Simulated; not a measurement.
Timings for AgSe3I: PBE and r²SCAN

The system is a crystal of composition AgSe3I. A relaxation of cell and atoms at the r²SCAN level (20 atoms, 2×6×4 k mesh) finished in 4.1 min, on 6 threads of an Intel Xeon 6975P-C (Granite Rapids). Every run below took under ten minutes.

Starting cell: 20 atoms, space group Pmna, edges of 14.935, 4.589 and 8.254 Å, angles of 90°, 28.29 Å³ per atom. Relaxations of cell and atoms, computed with an electronic-structure code. Settings: no spin polarisation.

Method  Basis                         k mesh  Relaxed volume (Å³/atom)  Gap (eV)  Wall time  Hardware
PBE     PAW, 420 eV                   2×4×2   31.73                     1.40      6.1 min    4 threads, Arm Neoverse N1
r²SCAN  PAW (an earlier set), 500 eV  2×6×4   30.18                     1.67      4.1 min    6 threads, Intel Xeon 6975P-C (Granite Rapids)

No ratio is drawn from the two times, since the runs differ in hardware and settings.

The r²SCAN run was launched with:
    dft run input.yaml --threads 6 --pin off --max-ram 14336MiB --backend cpu --events-out ev --progress --plain --runs-dir out

Each time is the wall time of a single run on a host shared with other jobs, which makes it rough. The times of the program are those of a development build of December 2026. Gaps are read on the k mesh, which can miss the band edges. Results belong to these settings; their convergence is not shown here.
